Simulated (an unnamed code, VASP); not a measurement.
# CuCdCl3 at 2 levels of theory: results, times and hardware

The system is a crystal of composition CuCdCl3. A relaxation of cell and atoms at the r²SCAN+rVV10 level (10 atoms, 4×4×4 k mesh) finished in 62 min in VASP, with 1 MPI rank on an Intel Xeon.

Starting cell: 10 atoms, space group Pm-3m, edges of 6.594 Å, angles of 60°, 20.27 Å³ per atom. Relaxation of cell and atoms, computed with VASP 6.6.1. Settings: plane waves to 660 eV with PAW (Cd, Cl, Cu); a 4×4×4 k mesh; no spin polarisation. r²SCAN+rVV10 took 62 min with 1 MPI rank on an Intel Xeon. Result: relaxed volume 20.70 Å³/atom, no gap.

The time of r²SCAN+rVV10 includes a first relaxation with PBE, which took 15 min.

Starting cell: 10 atoms, space group Fm-3m, edges of 7.251 Å, angles of 60°, 26.96 Å³ per atom. Relaxation of cell and atoms, computed with the unnamed code. Settings: plane waves to 420 eV with PAW; a 4×4×4 k mesh; no spin polarisation; PBEsol. Result: relaxed volume 20.27 Å³/atom, no gap.

Each step of the r²SCAN+rVV10 run was launched with `mpirun -np 1 vasp_std > vasp.out`.

Times are wall-clock times, each measured once on a shared host, where other jobs can slow it. The results hold for the settings shown, and need not be converged.
